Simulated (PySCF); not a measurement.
# How long does CCSD(T) take for MoH2SF6?

MoH2SF6 has 10 atoms, and is taken here as neutral and with spin multiplicity 1. A run at the CCSD(T)/def2-SVP level (143 basis functions) finished in 7.5 min in PySCF, on 2 threads of an Intel Xeon Platinum 8488C (Sapphire Rapids).

Neighbour distances: Mo–F 1.81 to 1.82 Å, S–H 1.34 Å. No bond of normal length joins MoF6 and H2S, which come within 2.92 Å. Single points, run with PySCF 2.14.0. Settings: density fitting; core potential. Each run used 2 threads of an Intel Xeon Platinum 8488C (Sapphire Rapids).

| Method | Basis | Energy (hartree) | Correlation energy (hartree) | HOMO–LUMO gap (eV) | Dipole (D) | Wall time | Notes |
| --- | --- | --- | --- | --- | --- | --- | --- |
| PBE-D4 | def2-TZVPP (312 functions) | −1066.51677 | – | 0.83 | 1.29 | 42 s |  |
| SVWN5 | def2-TZVPP (312 functions) | −1061.96269 | – | 0.78 | 1.46 | 24 s |  |
| r²SCAN-D4 | def2-TZVPP (312 functions) | −1066.98033 | – | 0.88 | 1.24 | 61 s |  |
| B3LYP-D4 | def2-TZVPP (312 functions) | −1067.22945 | – | 1.83 | 1.05 | 26 s |  |
| PBE0-D4 | def2-TZVPP (312 functions) | −1066.44796 | – | 2.23 | 1.01 | 25 s |  |
| ωB97M-V | def2-TZVPP (312 functions) | −1066.89688 | – | 6.52 | 0.88 | 2.2 min |  |
| PBE-QIDH | def2-TZVPP (312 functions) | −1066.20875 | – | – | – | 33 s | 11 frozen orbitals |
| MP2 | def2-TZVPP (312 functions) | −1065.55559 | −2.30851 | – | – | 13 s | 11 frozen orbitals |
| CCSD(T) | def2-SVP (143 functions) | −1064.04430 | −1.75659 | – | – | 7.5 min | 11 frozen orbitals |

At the same numerical settings on the same kind of machine, ωB97M-V/def2-TZVPP took about 3.1 times as long as PBE-D4/def2-TZVPP, PBE-QIDH/def2-TZVPP about 0.79 times and MP2/def2-TZVPP about 0.31 times. A ratio under one can come from fewer iterations or a quieter host. No ratio to PBE-D4/def2-TZVPP is drawn for CCSD(T)/def2-SVP, since the runs differ in settings.

The CCSD(T)/def2-SVP run was launched with `python input.py`.

Times are wall-clock times, each measured once on a host shared with other jobs, which makes it rough. The results hold for the settings shown, and need not be converged.
